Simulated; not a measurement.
# How long does CCSD(T) take for C5H3F3S?

C5H3F3S (SMILES FC(F)(F)c1cccs1) has 12 atoms, and is taken here as neutral and with spin multiplicity 1. A run at the CCSD(T)/def2-SVP level (145 basis functions) needed 52 s, on 4 threads of an Arm Neoverse V1. Every run below took under a minute.

Neighbour distances: C–S 1.73 to 1.74 Å, C–F 1.34 to 1.35 Å, C–C 1.37 to 1.49 Å, C–H 1.09 Å. Single points, computed with an electronic-structure code. Each run used 4 threads of an Arm Neoverse V1.
- MP2 (def2-TZVPP, 332 functions; 13 frozen orbitals): 14 s; energy −888.84132 hartree, correlation energy −1.70083 hartree
- CCSD(T) (def2-SVP, 145 functions; 13 frozen orbitals): 52 s; energy −887.82490 hartree, correlation energy −1.41153 hartree

No cost ratio is given, since the runs differ in settings.

Another geometry was used too. Neighbour distances: C–S 1.71 to 1.73 Å, C–F 1.34 to 1.35 Å, C–C 1.36 to 1.49 Å, C–H 1.07 Å. Single point, run with an electronic-structure code. Settings: def2-SVP (145 functions); no search from other starts. r²SCAN-D4 took 2.3 s on 4 threads of an Arm Neoverse V1. Result: energy −889.30545 hartree.

The CCSD(T)/def2-SVP run was launched with `dft run input.yaml --threads 4 --pin off --max-ram 7830MiB --events-out events.jsonl --progress --plain --runs-dir runs`.

Each time is the wall time of a single run on a host shared with other jobs, which makes it rough. The times of the program are those of a development build of December 2026. Unless noted, its times include a search for a lower state from other starts. Results belong to these settings; their convergence is not shown here.
